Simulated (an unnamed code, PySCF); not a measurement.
The cost of calculations on C5H12O2

C5H12O2 (SMILES COC(C)(C)OC) has 19 atoms, and is taken here as neutral and with spin multiplicity 1. A run at the CCSD(T)/def2-TZVPP level (385 basis functions) needed 30 s in the unnamed code, on one NVIDIA H100 GPU and 2 threads of an AMD EPYC 7R13 (Zen 3).

Neighbour distances: C–O 1.41 Å, C–C 1.52 Å, C–H 1.09 to 1.10 Å. Single points, run with the unnamed code. Each one ran with one NVIDIA H100 GPU and 2 threads of an AMD EPYC 7R13 (Zen 3).

Method      Basis                       Energy (hartree)  Correlation energy (hartree)  HOMO–LUMO gap (eV)  Dipole (D)  Wall time  Notes
LDA         def2-TZVPP (385 functions)  −345.38429        –                             6.45                –           6.0 s
revPBE-D4   def2-TZVPP (385 functions)  −348.25612        –                             6.49                –           4.5 s
B97M-V      def2-TZVPP (385 functions)  −348.28761        –                             7.09                –           8.0 s
r²SCAN-D4   def2-TZVPP (385 functions)  −348.13280        –                             7.55                0.03        6.0 s      also forces
HSE06-D4    def2-TZVPP (385 functions)  −347.91274        –                             8.10                –           6.0 s
PBE0-D4     def2-TZVPP (385 functions)  −347.93301        –                             8.88                –           5.5 s
r²SCANh-D4  def2-TZVPP (385 functions)  −348.11693        –                             8.39                –           6.0 s
B2PLYP      def2-TZVPP (385 functions)  −348.03711        –                             –                   –           9.5 s      7 frozen orbitals
MP2         def2-QZVPP (759 functions)  −347.63442        −1.44623                      –                   –           7.5 s      7 frozen orbitals
RPA@PBE     def2-TZVPP (385 functions)  −348.29863        −2.20361                      –                   –           6.0 s      7 frozen orbitals
CCSD(T)     def2-TZVPP (385 functions)  −347.63781        −1.46588                      –                   –           30 s       7 frozen orbitals

No ratio to LDA/def2-TZVPP is drawn for the higher levels, because of different settings or a GPU on a shared host.

Neighbour distances: C–O 1.41 Å, C–C 1.52 Å, C–H 1.09 to 1.10 Å. Single points, run with PySCF 2.14.0. Settings: def2-SVP (158 functions). Hardware for each run: 1 thread of an Intel Xeon at 2.7 GHz.

Method  Energy (hartree)  HOMO–LUMO gap (eV)  Dipole (D)
PBE     −347.48494        6.83                0.11
r²SCAN  −347.72426        7.92                0.12
PBE0    −347.52803        9.38                0.13

The CCSD(T)/def2-TZVPP run was launched with:
    dft run in.yaml --threads 2 --pin off --events-out ev --progress --plain --max-ram 32768MiB --backend cuda --devices 0, --max-vram 18GiB

Each time is the wall time of a single run on a shared host, where other jobs can slow it. Other jobs may have used the GPU too. The unnamed code was a development build of December 2026, and later builds may differ in speed. Unless noted, its times include a search for a lower state from other starts. The results hold for the settings shown, and need not be converged.
